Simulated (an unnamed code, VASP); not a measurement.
CH4: results and run times by method

The system is a crystal of composition CH4. A relaxation of cell and atoms at the r²SCAN+rVV10 level (5 atoms, 16×16×16 k mesh) took 77 s in the unnamed code, on 2 threads of an Arm Neoverse V2.

Starting cell: 5 atoms, space group R-3m, edges of 11.113 Å, angles of 8.3°, 4.91 Å³ per atom. Relaxation of cell and atoms, computed with the unnamed code. Settings: plane waves to 500 eV with PAW; a 16×16×16 k mesh; no spin polarisation. r²SCAN+rVV10 took 77 s on 2 threads of an Arm Neoverse V2. Result: relaxed volume 5.30 Å³/atom, no gap.

The cell is the same as at the start above. Single point with forces and stress, run with VASP 6.6.1. Settings: plane waves to 600 eV with PAW (C, H); a 10×10×10 k mesh; no spin polarisation; PBEsol. Result: no gap, pressure −0.1 GPa.

The r²SCAN+rVV10 run was launched with:
    dft run input.yaml --threads 2 --pin off --max-ram 2211MiB --backend cpu --events-out ev --progress --plain --runs-dir out

Times are wall-clock times, each measured once on a shared host, where other jobs can slow it. The times of the unnamed code are those of a development build of December 2026. The 10×10×10 mesh is coarse, and a denser one would cost more. The results hold for the settings shown, and need not be converged.
